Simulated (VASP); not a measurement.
# The cost of calculations on Si

The system is a periodic cell of composition Si. A run at the r²SCAN level (1 atom, 1×1×1 k mesh) finished in 23 min in VASP, with 1 MPI rank on an Intel Xeon 6975P-C (Granite Rapids).

Cell: 1 atom, edges of 15.000, 15.500 and 16.000 Å, angles of 90°. Single points with populations, run with VASP 6.6.1. Settings: a 1×1×1 k mesh; spin-polarised; symmetry off.

| Method | Basis | Gap (eV) | Net moment (μB) | Wall time | Hardware | Notes |
| --- | --- | --- | --- | --- | --- | --- |
| PBE-D3(BJ) | PAW (Si), 400 eV | none | 2.00 | 12 min | 1 MPI rank, Intel Xeon Platinum 8481C (Sapphire Rapids) |  |
| RPBE | PAW (Si), 400 eV | none | 2.00 | 12 min | 1 MPI rank, AMD EPYC (Zen 3) |  |
| r²SCAN | PAW (Si), 520 eV | 0.82 | 2.00 | 23 min | 1 MPI rank, Intel Xeon 6975P-C (Granite Rapids) | also fields on a grid |

No ratio to PBE-D3(BJ) is drawn for r²SCAN, since the runs differ in hardware and settings. The time of r²SCAN includes a first step with PBE, which took 5.0 min. A busy host probably lengthened the run of r²SCAN.

Each step of the r²SCAN run was launched with `mpirun -np 1 vasp_gam > vasp.out`.

Each time is the wall time of a single run on a shared host, where other jobs can slow it. Gaps lie between the cell's highest filled and lowest empty level on the k mesh. The results hold for the settings shown, and need not be converged.
